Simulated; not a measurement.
# BSi11N16 at 3 levels of theory: results, times and hardware

The system is a supercell of composition BSi11N16 with a charge of +1 per cell. A run at the HSE06 level (28 atoms, 1×1×1 shifted k mesh) needed 30 s, on 8 threads of an Arm Neoverse V2, building on an earlier run.

Cell: 28 atoms, edges of 7.663, 7.663 and 5.852 Å, angles of 90°, 90° and 120°, 10.63 Å³ per atom. Single points with forces, run with an electronic-structure code. Settings: a 1×1×1 shifted k mesh; spin-polarised; total moment held. Each run used 8 threads of an Arm Neoverse V2.

| Method | Basis | Gap (eV) | Largest force (eV/Å) | Net moment (μB) | Wall time | Notes |
| --- | --- | --- | --- | --- | --- | --- |
| PBE | PAW (an earlier set), 550 eV | 0.16 | 0.019 | 2.00 | 4.3 s |  |
| r²SCAN | PAW (an earlier set), 500 eV | 0.22 | 0.573 | 2.00 | 7.9 s |  |
| HSE06 | PAW (an earlier set), 420 eV | 0.77 | 1.059 | 2.00 | 30 s | started from an earlier run; also populations, field gradients and analysis of states |

No ratio to PBE is drawn for r²SCAN or HSE06, since the runs differ in settings. At one k point in this cell, the results of HSE06 may be off.

The HSE06 run was launched with `dft run input.yaml --threads 8 --pin off --max-ram 19783MiB --backend cpu --events-out ev --progress --plain --runs-dir out`.

Times are wall-clock times, each measured once on a shared host, where other jobs can slow it. The times of the program are those of a development build of December 2026. With spin, its times can include a search for a lower state. Gaps lie between the cell's highest filled and lowest empty level on the k mesh. The 1×1×1 mesh is coarse, and a denser one would cost more. Results belong to these settings; their convergence is not shown here.
